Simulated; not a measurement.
# What PBE and r²SCAN cost for Cu2P2O7

The system is a crystal of composition Cu2P2O7. A relaxation of cell and atoms at the r²SCAN level (11 atoms, 4×4×4 k mesh) finished in 5.3 min, on 2 threads of an Arm Neoverse N1, building on an earlier run. Every run below took under ten minutes.

Starting cell: 11 atoms, space group C2/m, edges of 5.364, 5.364 and 4.628 Å, angles of 78°, 78° and 99.9°, 11.29 Å³ per atom. Relaxation of cell and atoms, computed with an electronic-structure code. Further output: DOS, populations and fields on a grid. Settings: plane waves to 500 eV with PAW; a 4×4×4 k mesh; no spin polarisation; started from an earlier run. r²SCAN took 5.3 min on 2 threads of an Arm Neoverse N1. Result: relaxed volume 11.07 Å³/atom, no gap.

Starting cell: 11 atoms, space group C2/m, edges of 5.304, 5.304 and 4.576 Å, angles of 102°, 102° and 99.9°, 10.91 Å³ per atom. Relaxation of cell and atoms, computed with an electronic-structure code. Further output: populations. Settings: plane waves to 420 eV with PAW; a 4×4×6 k mesh; spin-polarised. PBE took 40 s on 4 threads of an Intel Xeon 6975P-C (Granite Rapids). Result: relaxed volume 11.74 Å³/atom, no gap, net moment 1.92 μB.

The r²SCAN run was launched with `dft run input.yaml --threads 2 --pin off --max-ram 2560MiB --backend cpu --events-out ev --progress --plain --runs-dir out`.

Times are wall-clock times, each measured once on a shared host, where other jobs can slow it. The times of the program are those of a development build of December 2026. With spin, its times can include a search for a lower state. The results hold for the settings shown, and need not be converged.
